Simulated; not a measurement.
How long does PBE0 take for SiHOBrF2?

SiHOBrF2 has 6 atoms, and is taken here with a charge of +1 and with spin multiplicity 2. A run at the PBE0/def2-TZVPD level (229 basis functions) finished in 5.0 min, on 1 thread of an Intel Xeon at 2.5 GHz (Skylake/Cascade Lake). Every run below took under ten minutes.

Neighbour distances: Si–Br 2.19 Å, Si–F 1.61 Å, Si–O 1.63 Å, O–H 0.97 Å. Single point, computed with an electronic-structure code. Settings: def2-TZVPD (229 functions); unrestricted. PBE0 took 5.0 min on 1 thread of an Intel Xeon at 2.5 GHz (Skylake/Cascade Lake). Result: energy −3138.42111 hartree.

Another geometry was used too. Neighbour distances: Si–Br 2.17 Å, Si–F 1.58 Å, Si–O 1.61 Å, O–H 0.96 Å. Single point with forces, run with an electronic-structure code. Settings: 6-31G* (94 functions); unrestricted. B3LYP5 took 11 s on 4 threads of an Arm Neoverse V1. Result: energy −3138.38098 hartree.

The PBE0/def2-TZVPD run was launched with:
    dft run input.yaml --threads 1 --pin off --max-ram 2610MiB --events-out events.jsonl --progress --plain --runs-dir runs

Times are wall-clock times, each measured once on a shared host, where other jobs can slow it. The program was a development build of December 2026, and later builds may differ in speed. Unless noted, its times include a search for a lower state from other starts. Results belong to these settings; their convergence is not shown here.
